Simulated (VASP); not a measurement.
# Timings for Ga2SnSe: PBE and r²SCAN

The system is a crystal of composition Ga2SnSe. A run at the r²SCAN level (8 atoms, 8×8×8 k mesh) needed 16 min in VASP, with 8 MPI ranks on an AMD EPYC 7R13 (Zen 3).

Cell: 8 atoms, space group I-42d, edges of 7.485 Å, angles of 132.2°, 132.2° and 70°, 28.24 Å³ per atom. Single points with forces and stress, run with VASP 6.6.1. Settings: plane waves to 520 eV with PAW (Ga_d, Se, Sn_d); no spin polarisation.
- PBE (5×5×5 mesh): 4.7 min with 1 MPI rank on an Intel Xeon Platinum 8259CL (Cascade Lake); gap 0.11 eV, pressure 0.0 GPa, largest force 0.000 eV/Å
- r²SCAN (8×8×8 mesh): 16 min with 8 MPI ranks on an AMD EPYC 7R13 (Zen 3); gap 0.06 eV, pressure −2.1 GPa, largest force 0.060 eV/Å

No cost ratio is given, since the runs differ in hardware and settings.

The r²SCAN run was launched with `mpirun -np 8 vasp_std > vasp.out`.

Each time is the wall time of a single run on a shared host, where other jobs can slow it. Gaps are read on the k mesh, which can miss the band edges. Results belong to these settings; their convergence is not shown here.
